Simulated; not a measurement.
# Timings for BGePH4F: r²SCAN, CCSD(T) and more

BGePH4F (SMILES F[BH2-][Ge+]=[PH2]) has 8 atoms, and is taken here as neutral and with spin multiplicity 2. A run at the CCSD(T)/def2-SVP level (98 basis functions) finished in 26 s, on 2 threads of an Intel Xeon Platinum 8259CL (Cascade Lake). Every run below took under a minute.

Neighbour distances include: Ge–P 2.34 Å, B–Ge 2.30 Å, B–F 1.41 Å, P–H 1.43 Å. Single points, run with an electronic-structure code. Settings: unrestricted. Each one ran with 2 threads of an Intel Xeon Platinum 8259CL (Cascade Lake).

| Method | Basis | Energy (hartree) | Correlation energy (hartree) | Wall time | Notes |
| --- | --- | --- | --- | --- | --- |
| MP2 | def2-TZVPP (208 functions) | −2543.34998 | −0.73983 | 13 s | 16 frozen orbitals |
| CCSD(T) | def2-SVP (98 functions) | −2542.73108 | −0.65937 | 26 s | 16 frozen orbitals |

No cost ratio is given, since the runs differ in settings.

Another geometry was used too. Neighbour distances include: Ge–P 2.34 Å, B–Ge 2.26 Å, B–F 1.42 Å, P–H 1.40 Å. Single point, run with an electronic-structure code. Settings: def2-SVP (98 functions); unrestricted; no search from other starts. r²SCAN-D4 took 3.6 s on 2 threads of an Intel Xeon Platinum 8259CL (Cascade Lake). Result: energy −2544.87822 hartree.

The CCSD(T)/def2-SVP run was launched with `dft run input.yaml --threads 2 --pin off --max-ram 4350MiB --events-out events.jsonl --progress --plain --runs-dir runs`.

Each time is the wall time of a single run on a shared host, where other jobs can slow it. The times of the program are those of a development build of December 2026. Unless noted, its times include a search for a lower state from other starts. The results hold for the settings shown, and need not be converged.
